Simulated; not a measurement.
# How long does CCSD(T) take for Al4N4H4F4?

Al4N4H4F4 has 16 atoms, and is taken here as neutral and with spin multiplicity 1. A run at the CCSD(T)/def2-TZVP level (420 basis functions) needed 33 s, on one NVIDIA H100 GPU and 2 threads of an AMD EPYC 7R13 (Zen 3), building on an earlier run. Every run below took under a minute.

Neighbour distances: Al–Al 2.73 Å, Al–F 1.68 Å, Al–N 1.93 Å, N–H 1.02 Å. Single points, computed with an electronic-structure code. Settings: no search from other starts.

| Method | Basis | Energy (hartree) | Correlation energy (hartree) | HOMO–LUMO gap (eV) | Wall time | Hardware | Notes |
| --- | --- | --- | --- | --- | --- | --- | --- |
| PBE-D4 | def2-TZVP (420 functions) | −1590.41234 | – | 5.04 | 3.6 s | 1 × NVIDIA H100 + 2 threads, AMD EPYC 7R13 (Zen 3) | density fitting; started from an earlier run |
| r²SCAN-D4 | def2-TZVP (420 functions) | −1591.21822 | – | 5.76 | 7.0 s | 1 × NVIDIA H100 + 2 threads, AMD EPYC 7R13 (Zen 3) | density fitting; started from an earlier run; also forces |
| HF | 6-31G (132 functions) | −1586.04229 | – | 14.11 | 2.5 s | 2 threads, AMD EPYC 7R13 (Zen 3) |  |
| B3LYP-D3(BJ) | ANO-RCC-VTZP (432 functions) | −1593.95902 | – | – | 8.0 s | 1 × NVIDIA H100 + 2 threads, AMD EPYC 7R13 (Zen 3) | density fitting |
| PBE0-D4 | def2-TZVP (420 functions) | −1590.50982 | – | 7.27 | 7.0 s | 1 × NVIDIA H100 + 2 threads, AMD EPYC 7R13 (Zen 3) | density fitting; started from an earlier run |
| ωB97M-V | def2-TZVP (420 functions) | −1591.38336 | – | 11.08 | 10 s | 1 × NVIDIA H100 + 2 threads, AMD EPYC 7R13 (Zen 3) | density fitting; started from an earlier run; also forces |
| RPA@PBE | def2-TZVP (420 functions) | −1589.67386 | −3.20229 | – | 6.0 s | 1 × NVIDIA H100 + 2 threads, AMD EPYC 7R13 (Zen 3) | 28 frozen orbitals; started from an earlier run |
| CCSD(T) | def2-TZVP (420 functions) | −1588.82975 | −2.21070 | – | 33 s | 1 × NVIDIA H100 + 2 threads, AMD EPYC 7R13 (Zen 3) | 28 frozen orbitals; started from an earlier run |

No ratio to PBE-D4/def2-TZVP is drawn for the higher levels, because of different settings or a start from an earlier run.

The CCSD(T)/def2-TZVP run was launched with `dft run in.yaml --threads 2 --pin off --events-out ev --progress --plain --max-ram 32768MiB --backend cuda --devices 0, --max-vram 18GiB`.

Times are wall-clock times, each measured once on a host shared with other jobs, which makes it rough. Other jobs may have used the GPU too. The program was a development build of December 2026, and later builds may differ in speed. Results belong to these settings; their convergence is not shown here.
